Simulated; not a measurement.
# What PBEsol and HSE06 cost for Mg62ZrSi32

The system is a supercell of composition Mg62ZrSi32. A run at the HSE06 level (95 atoms, 1×1×1 shifted k mesh) took 74 s, on one NVIDIA H100 GPU and 4 threads of an AMD EPYC 7R13 (Zen 3).

Cell: 95 atoms, edges of 12.649 Å, angles of 90°, 21.31 Å³ per atom. Single point with forces, populations, fields on a grid and analysis of states, computed with an electronic-structure code. Settings: plane waves to 420 eV with PAW; a 1×1×1 shifted k mesh; no spin polarisation; symmetry off. HSE06 took 74 s on one NVIDIA H100 GPU and 4 threads of an AMD EPYC 7R13 (Zen 3). Result: gap 1.00 eV, largest force 0.076 eV/Å.

Starting cell: 95 atoms, edges of 12.649 Å, angles of 90°, 21.31 Å³ per atom. Its atoms' positions may differ from those above. Relaxation of the atoms, computed with an electronic-structure code. Further output: populations. Settings: plane waves to 420 eV with PAW; a 1×1×1 shifted k mesh; no spin polarisation; symmetry off. PBEsol took 9.4 s on one NVIDIA H100 GPU and 4 threads of an AMD EPYC 7R13 (Zen 3). Result: gap 0.53 eV.

The HSE06 run was launched with `dft run in.yaml --threads 4 --pin off --max-ram 42750MiB --runs-dir r --events-out ev --progress --plain --backend cuda --devices 0, --max-vram 37GiB`.

Each time is the wall time of a single run on a shared host, where other jobs can slow it. Other jobs may have used the GPU too. The program was a development build of December 2026, and later builds may differ in speed. Gaps lie between the cell's highest filled and lowest empty level on the k mesh. Results belong to these settings; their convergence is not shown here.
